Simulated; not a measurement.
# What PBE and CCSD(T) cost for BSiN2H4

BSiN2H4 has 8 atoms, and is taken here as neutral and with spin multiplicity 2. A run at the CCSD(T)/def2-SVP level (80 basis functions) took 24 s, on 1 thread of an Intel Xeon Platinum 8259CL (Cascade Lake).

Neighbour distances include: Si–N 1.69 to 1.79 Å, B–Si 1.99 Å, B–N 1.37 Å, Si–H 1.48 Å. Single points, computed with an electronic-structure code. Settings: def2-SVP (80 functions); unrestricted. Hardware for each run: 1 thread of an Intel Xeon Platinum 8259CL (Cascade Lake).

| Method | Energy (hartree) | Correlation energy (hartree) | Wall time | Notes |
| --- | --- | --- | --- | --- |
| PBE | −425.69128 | – | 4.2 s |  |
| r²SCAN | −425.91018 | – | 8.7 s |  |
| HF | −424.61287 | – | 5.4 s |  |
| B3LYP | −426.03471 | – | 7.2 s |  |
| ωB97M-V | −425.93045 | – | 17 s |  |
| MP2 | −425.08846 | −0.47559 | 3.9 s | 8 frozen orbitals |
| CCSD(T) | −425.15259 | −0.53971 | 24 s | 8 frozen orbitals |

No ratio to PBE is drawn for the higher levels, because of different settings or searches for a lower state. MP2 gives 88 % of the correlation energy of CCSD(T).

The CCSD(T) run was launched with `dft run input.yaml --threads 1 --pin off --max-ram 3480MiB --events-out events.jsonl --progress --plain --runs-dir runs`.

Times are wall-clock times, each measured once on a shared host, where other jobs can slow it. The times of the program are those of a development build of December 2026. Unless noted, its times include a search for a lower state from other starts. The results hold for the settings shown, and need not be converged.
